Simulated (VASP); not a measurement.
# The cost of calculations on RuF2

The system is a crystal of composition RuF2. A run at the r²SCAN+U level (3 atoms, 7×7×7 k mesh) needed 7.2 min in VASP, with 1 MPI rank on an AMD EPYC 9R45 (Zen 5).

Cell: 3 atoms, space group R-3m, edges of 4.779 Å, angles of 36°, 11.24 Å³ per atom. Single points with forces, stress and populations, computed with VASP 6.6.1. Settings: a 7×7×7 k mesh; spin-polarised.
- LDA+U (plane waves to 600 eV with PAW (F, Ru_pv); U = 3 eV on Ru): 17 min with 1 MPI rank on an AMD EPYC (Zen 5); gap 2.28 eV, pressure 19.9 GPa, largest force 1.044 eV/Å
- PBEsol+U (plane waves to 520 eV with PAW (F, Ru_pv); U = 8 eV on Ru): 88 s with 1 MPI rank on an AMD EPYC 9R45 (Zen 5); gap 4.67 eV, pressure 32.9 GPa, largest force 1.858 eV/Å
- r²SCAN+U (plane waves to 520 eV with PAW (F, Ru_pv); U = 5 eV on Ru): 7.2 min with 1 MPI rank on an AMD EPYC 9R45 (Zen 5); gap 4.37 eV, pressure 35.6 GPa, largest force 2.059 eV/Å

No ratio to LDA+U is drawn for r²SCAN+U, since the runs differ in hardware and settings. The gap is 0.30 eV narrower with r²SCAN+U than with PBEsol+U. The forces show that the atoms are well away from equilibrium.

The r²SCAN+U run was launched with `mpirun -np 1 vasp_std > vasp.out`.

Each time is the wall time of a single run on a host shared with other jobs, which makes it rough. Gaps are read on the k mesh, which can miss the band edges. The results hold for the settings shown, and need not be converged.
